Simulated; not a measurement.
C2H6GeSe: results and run times by method

C2H6GeSe (SMILES [CH3][GeH2][CH]=[Se]) has 10 atoms, and is taken here as neutral and with spin multiplicity 1. A run at the CCSD(T)/def2-TZVPP level (242 basis functions) took 4.6 min, on 4 threads of an Arm Neoverse V1. Every run below took under five minutes.

Neighbour distances: C–Se 1.75 Å, Ge–C 1.94 to 1.96 Å, Ge–H 1.54 Å, C–H 1.09 Å. Single points, computed with an electronic-structure code. Each one ran with 4 threads of an Arm Neoverse V1.

Method     Basis                       Energy (hartree)  Correlation energy (hartree)  HOMO–LUMO gap (eV)  Dipole (D)  Wall time  Notes
PBE-D4     def2-TZVPP (242 functions)  −4557.59219       –                             1.38                1.29        3.4 s      also forces
r²SCAN-D4  def2-TZVPP (242 functions)  −4558.30508       –                             1.64                1.46        6.0 s      also forces
B3LYP-D4   def2-TZVPP (242 functions)  −4558.47603       –                             2.96                1.36        6.5 s      also forces
PBE0-D4    def2-TZVPP (242 functions)  −4557.73342       –                             3.36                –           4.1 s
ωB97X-V    def2-TZVPP (242 functions)  −4557.93806       –                             7.79                –           11 s
B2PLYP     def2-TZVPP (242 functions)  −4557.55232       –                             –                   –           9.0 s      20 frozen orbitals
MP2        def2-QZVPP (472 functions)  −4555.98463       −1.45992                      –                   –           41 s       20 frozen orbitals
CCSD(T)    def2-TZVPP (242 functions)  −4555.37237       −0.94033                      –                   –           4.6 min    20 frozen orbitals

At the same numerical settings on the same kind of machine, r²SCAN-D4/def2-TZVPP took about 1.8 times as long as PBE-D4/def2-TZVPP, and B3LYP-D4/def2-TZVPP about 1.9 times. No ratio to PBE-D4/def2-TZVPP is drawn for the other higher levels, since the runs differ in settings.

The CCSD(T)/def2-TZVPP run was launched with:
    dft run in.yaml --threads 4 --pin off --events-out ev --progress --plain --max-ram 10444MiB

Times are wall-clock times, each measured once on a host shared with other jobs, which makes it rough. The program was a development build of December 2026, and later builds may differ in speed. Unless noted, its times include a search for a lower state from other starts. The results hold for the settings shown, and need not be converged.
